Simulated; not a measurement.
# CH3OSSi at 6 levels of theory: results, times and hardware

CH3OSSi has 7 atoms, and is taken here with a charge of +1 and with spin multiplicity 1. A run at the CCSD(T)/def2-TZVPP level (188 basis functions) took 34 s, on 2 threads of an AMD EPYC 7R13 (Zen 3). Every run below took under a minute.

Neighbour distances include: Si–S 2.08 Å, Si–C 1.92 Å, C–O 1.27 Å, S–H 1.35 Å. Single points, computed with an electronic-structure code. Settings: def2-TZVPP (188 functions). Hardware for each run: 2 threads of an AMD EPYC 7R13 (Zen 3).
- PBE-D4: 1.6 s; energy −802.13369 hartree
- r²SCAN-D4: 3.2 s; energy −802.45459 hartree
- B3LYP-D4: 2.1 s; energy −802.61661 hartree
- PBE0-D4: 2.1 s; energy −802.18434 hartree, HOMO–LUMO gap 3.97 eV
- ωB97M-V: 6.0 s; energy −802.49090 hartree
- CCSD(T) (12 frozen orbitals): 34 s; energy −801.43219 hartree, correlation energy −0.71934 hartree

At the same numerical settings on the same kind of machine, r²SCAN-D4 took about 2.1 times as long as PBE-D4, ωB97M-V about 3.9 times and CCSD(T) about 21 times.

The CCSD(T) run was launched with `dft run in.yaml --threads 2 --pin off --events-out ev --progress --plain --max-ram 4352MiB`.

Times are wall-clock times, each measured once on a shared host, where other jobs can slow it. The program was a development build of December 2026, and later builds may differ in speed. Unless noted, its times include a search for a lower state from other starts. The results hold for the settings shown, and need not be converged.
